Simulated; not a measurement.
# CH8GaSbSi: results and run times by method

CH8GaSbSi (SMILES [SiH3][SbH][CH2][GaH2]) has 12 atoms, and is taken here as neutral and with spin multiplicity 1. A run at the r²SCAN-D4/def2-SVP level (130 basis functions) finished in 2.8 s, on 2 threads of an Intel Xeon Platinum 8259CL (Cascade Lake).

Neighbour distances include: Si–Sb 2.56 Å, C–Sb 2.18 Å, Ga–C 1.99 Å, Sb–H 1.72 Å. Single points, computed with an electronic-structure code. Hardware for each run: 2 threads of an Intel Xeon Platinum 8259CL (Cascade Lake).

| Method | Basis | Energy (hartree) | Wall time | Notes |
| --- | --- | --- | --- | --- |
| r²SCAN-D4 | def2-SVP (130 functions) | −2497.13854 | 2.8 s | no search from other starts; core potential |
| HF | STO-3G (67 functions) | −8479.90341 | 2.6 s |  |

No ratio is drawn from the two times, since the runs differ in settings.

The r²SCAN-D4/def2-SVP run was launched with `dft run input.yaml --threads 2 --pin off --max-ram 4350MiB --events-out events.jsonl --progress --plain --runs-dir runs`.

Times are wall-clock times, each measured once on a shared host, where other jobs can slow it. The times of the program are those of a development build of December 2026. Unless noted, its times include a search for a lower state from other starts. The results hold for the settings shown, and need not be converged.
